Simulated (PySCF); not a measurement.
What LDA and PBE0 cost for C5H12O3

C5H12O3 (SMILES CCOC(OC)OC) has 20 atoms, and is taken here as neutral and with spin multiplicity 1. An NMR calculation at the PBE0/pcSseg-1 level (196 basis functions) took 21 s in PySCF, on 1 thread of an Intel Xeon 6975P-C (Granite Rapids). Every run below took under a minute.

Neighbour distances: C–O 1.37 to 1.43 Å, C–C 1.52 Å, C–H 1.09 to 1.11 Å. NMR calculations with field gradients, run with PySCF 2.14.0 (with in-house routines). Settings: pcSseg-1 (196 functions); density fitting. Each one ran with 1 thread of an Intel Xeon 6975P-C (Granite Rapids).

Method  Mean C shielding (ppm)  Mean H shielding (ppm)  HOMO–LUMO gap (eV)  Wall time
LDA     119.0                   28.01                   6.76                18 s
PBE0    125.7                   28.59                   9.31                21 s

No ratio is drawn from the two times, since the runs differ in settings.

Each time is the wall time of a single run on a host shared with other jobs, which makes it rough. Results belong to these settings; their convergence is not shown here.
